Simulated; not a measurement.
# The cost of calculations on Na2Br

Na2Br has 3 atoms, and is taken here with a charge of −1 and with spin multiplicity 1. A run at the CCSD(T)/def2-TZVPD level (127 basis functions) needed 22 s, on 4 threads of an Arm Neoverse V2, building on an earlier run. Every run below took under a minute.

Neighbour distances: Na–Br 2.71 Å, Na–Na 3.29 Å. Single points, computed with an electronic-structure code. Settings: def2-TZVPD (127 functions). Hardware for each run: 4 threads of an Arm Neoverse V2.
- PBE-D4 (no search from other starts; started from an earlier run): 1.1 s; energy −2898.24169 hartree, HOMO–LUMO gap 0.53 eV
- r²SCAN-D4 (no search from other starts; started from an earlier run): 3.1 s; energy −2898.78023 hartree, HOMO–LUMO gap 0.58 eV
- PBE0-D4: 1.6 s; energy −2898.35808 hartree, HOMO–LUMO gap 1.17 eV
- CCSD(T) (11 frozen orbitals; no search from other starts; started from an earlier run): 22 s; energy −2896.90560 hartree, correlation energy −0.67858 hartree

No ratio to PBE-D4 is drawn for r²SCAN-D4, PBE0-D4 or CCSD(T), because of different settings or a start from an earlier run. The highest filled level lies above zero in at least one run, where the extra charge is then held only by the finite basis.

The CCSD(T) run was launched with `dft run in.yaml --threads 4 --pin off --events-out ev --progress --plain --max-ram 3916MiB`.

Each time is the wall time of a single run on a shared host, where other jobs can slow it. The times of the program are those of a development build of December 2026. Unless noted, its times include a search for a lower state from other starts. The results hold for the settings shown, and need not be converged.
